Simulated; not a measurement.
# What HF and r²SCAN cost for GaAlH3O

GaAlH3O has 6 atoms, and is taken here with a charge of −1 and with spin multiplicity 1. A run at the r²SCAN-D4/def2-SVPD level (109 basis functions) finished in 2.0 s, on 2 threads of an Arm Neoverse V2. Every run below took under ten seconds.

Neighbour distances: Ga–O 2.01 Å, Al–O 1.63 Å, Al–H 1.56 Å. No bond of normal length joins GaAlH2O and H, which come within 2.24 Å. Single points, computed with an electronic-structure code. Each one ran with 2 threads of an Arm Neoverse V2.

| Method | Basis | Energy (hartree) | HOMO–LUMO gap (eV) | Wall time | Notes |
| --- | --- | --- | --- | --- | --- |
| r²SCAN-D4 | def2-SVPD (109 functions) | −2243.90726 | 1.94 | 2.0 s | no search from other starts |
| HF | STO-3G (35 functions) | −2215.20787 | – | 0.50 s |  |

No cost ratio is given, since the runs differ in settings. The highest filled level lies above zero in at least one run, where the extra charge is then held only by the finite basis.

The r²SCAN-D4/def2-SVPD run was launched with `dft run input.yaml --threads 2 --pin off --max-ram 4350MiB --events-out events.jsonl --progress --plain --runs-dir runs`.

Times are wall-clock times, each measured once on a host shared with other jobs, which makes it rough. The program was a development build of December 2026, and later builds may differ in speed. Unless noted, its times include a search for a lower state from other starts. Results belong to these settings; their convergence is not shown here.
